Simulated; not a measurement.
# Timings for Ni2H3: PBE, RPA@PBE and more

Ni2H3 has 5 atoms, and is taken here with a charge of +1 and with spin multiplicity 5, which need not be its ground state. A run at the RPA@PBE/def2-TZVP level (108 basis functions) finished in 2.5 s, on 4 threads of an Arm Neoverse V2, building on an earlier run. Every run below took under ten seconds.

Neighbour distances: Ni–Ni 2.15 Å, Ni–H 1.73 Å. Single points, computed with an electronic-structure code. Settings: def2-TZVP (108 functions); unrestricted; no search from other starts; started from an earlier run. Each run used 4 threads of an Arm Neoverse V2.

| Method | Energy (hartree) | Correlation energy (hartree) | Wall time | Notes |
| --- | --- | --- | --- | --- |
| PBE-D4 | −3017.62781 | – | 2.5 s |  |
| r²SCAN-D4 | −3018.09043 | – | 5.5 s |  |
| HF | −3015.14227 | – | 1.1 s |  |
| CAM-B3LYP-D4 | −3018.28144 | – | 3.6 s |  |
| LC-ωPBE | −3017.69914 | – | 5.5 s |  |
| r²SCAN0-D4 | −3017.99024 | – | 6.5 s |  |
| PBE-QIDH | −3017.23308 | – | 4.5 s | 10 frozen orbitals |
| RPA@PBE | −3016.60305 | −1.68982 | 2.5 s | 10 frozen orbitals |

No ratio to PBE-D4 is drawn for the higher levels, because of a start from an earlier run.

The RPA@PBE run was launched with `dft run in.yaml --threads 4 --pin off --events-out ev --progress --plain --max-ram 3916MiB`.

Each time is the wall time of a single run on a shared host, where other jobs can slow it. The times of the program are those of a development build of December 2026. The results hold for the settings shown, and need not be converged.
